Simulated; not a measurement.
# SnHSeO: results and run times by method

SnHSeO (SMILES [SeH][O+]=[Sn]) has 4 atoms, and is taken here with a charge of +1 and with spin multiplicity 1. A run at the CCSD(T)/def2-TZVPP level (143 basis functions) finished in 66 s, on 2 threads of an Intel Xeon at 2.5 GHz (Skylake/Cascade Lake). Every run below took under five minutes.

Neighbour distances: Sn–O 1.89 Å, Se–O 1.92 Å, Se–H 1.46 Å. Single points, run with an electronic-structure code. Each one ran with 2 threads of an Intel Xeon at 2.5 GHz (Skylake/Cascade Lake).

| Method | Basis | Energy (hartree) | Wall time | Notes |
| --- | --- | --- | --- | --- |
| r²SCAN-D4 | def2-SVP (77 functions) | −2691.08402 | 4.8 s | no search from other starts; core potential |
| HF | STO-3G (51 functions) | −8411.08326 | 3.3 s |  |

No cost ratio is given, since the runs differ in settings.

Another geometry was used too. Neighbour distances: Sn–O 1.88 Å, Se–O 1.80 Å, Se–H 1.47 Å. Single point, computed with an electronic-structure code. Settings: def2-TZVPP (143 functions); core potential. CCSD(T) (14 frozen orbitals) took 66 s on 2 threads of an Intel Xeon at 2.5 GHz (Skylake/Cascade Lake). Result: energy −2689.24360 hartree, correlation energy −0.81329 hartree.

The CCSD(T)/def2-TZVPP run was launched with `dft run input.yaml --threads 2 --pin off --max-ram 4350MiB --events-out events.jsonl --progress --plain --runs-dir runs`.

Each time is the wall time of a single run on a host shared with other jobs, which makes it rough. The program was a development build of December 2026, and later builds may differ in speed. Unless noted, its times include a search for a lower state from other starts. The results hold for the settings shown, and need not be converged.
